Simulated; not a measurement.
# How long does CCSD(T) take for GeNO?

GeNO has 3 atoms, and is taken here with a charge of +1 and with spin multiplicity 1. A run at the CCSD(T)/def2-QZVPP level (203 basis functions) finished in 53 s, on 1 thread of an Arm Neoverse V1. Every run below took under five minutes.

Neighbour distances: Ge–N 1.74 Å, N–O 1.19 Å. Single points, run with an electronic-structure code.

| Method | Basis | Energy (hartree) | Correlation energy (hartree) | Wall time | Hardware | Notes |
| --- | --- | --- | --- | --- | --- | --- |
| BLYP | def2-QZVPP (203 functions) | −2206.75889 | – | 45 s | 1 thread, Arm Neoverse V1 | unrestricted |
| PBE | def2-QZVPP (203 functions) | −2206.25462 | – | 48 s | 1 thread, Arm Neoverse V1 | unrestricted |
| B97M-V | def2-QZVPP (203 functions) | −2206.25494 | – | 2.4 min | 1 thread, Arm Neoverse V1 | unrestricted |
| r²SCAN | def2-QZVPP (203 functions) | −2206.61172 | – | 74 s | 1 thread, Arm Neoverse V1 | unrestricted |
| HF | def2-QZVPP (203 functions) | −2204.39916 | – | 79 s | 1 thread, Arm Neoverse V1 | unrestricted |
| B3LYP | def2-QZVPP (203 functions) | −2206.73135 | – | 76 s | 1 thread, Arm Neoverse V1 | unrestricted |
| PBE0 | def2-QZVPP (203 functions) | −2206.27988 | – | 78 s | 1 thread, Arm Neoverse V1 | unrestricted |
| ωB97M-V | def2-QZVPP (203 functions) | −2206.53366 | – | 3.1 min | 1 thread, Arm Neoverse V1 | unrestricted |
| B2PLYP | def2-QZVPP (203 functions) | −2206.19591 | – | 2.5 min | 1 thread, Arm Neoverse V1 | 16 frozen orbitals; unrestricted |
| RPA@PBE | cc-pVDZ (55 functions) | −2204.84481 | −0.61877 | 12 s | 1 thread, Intel Xeon Platinum 8259CL (Cascade Lake) | 16 frozen orbitals; unrestricted |
| CCSD(T) | def2-QZVPP (203 functions) | −2204.92648 | −0.56738 | 53 s | 1 thread, Arm Neoverse V1 | 16 frozen orbitals |
| CCSDT(Q) | cc-pVDZ (55 functions) | −2204.68611 | −0.45345 | 19 s | 1 thread, Intel Xeon Platinum 8259CL (Cascade Lake) | 16 frozen orbitals |

No ratio to PBE/def2-QZVPP is drawn for the higher levels, because of different hardware or settings or searches for a lower state. ⟨S²⟩ of the unrestricted determinant reaches 1.04, against 0.00 for a pure spin state.

The CCSD(T)/def2-QZVPP run was launched with `dft run in.yaml --threads 1 --pin off --events-out ev --progress --plain --max-ram 2393MiB`.

Times are wall-clock times, each measured once on a host shared with other jobs, which makes it rough. The times of the program are those of a development build of December 2026. Unless noted, its times include a search for a lower state from other starts. The results hold for the settings shown, and need not be converged.
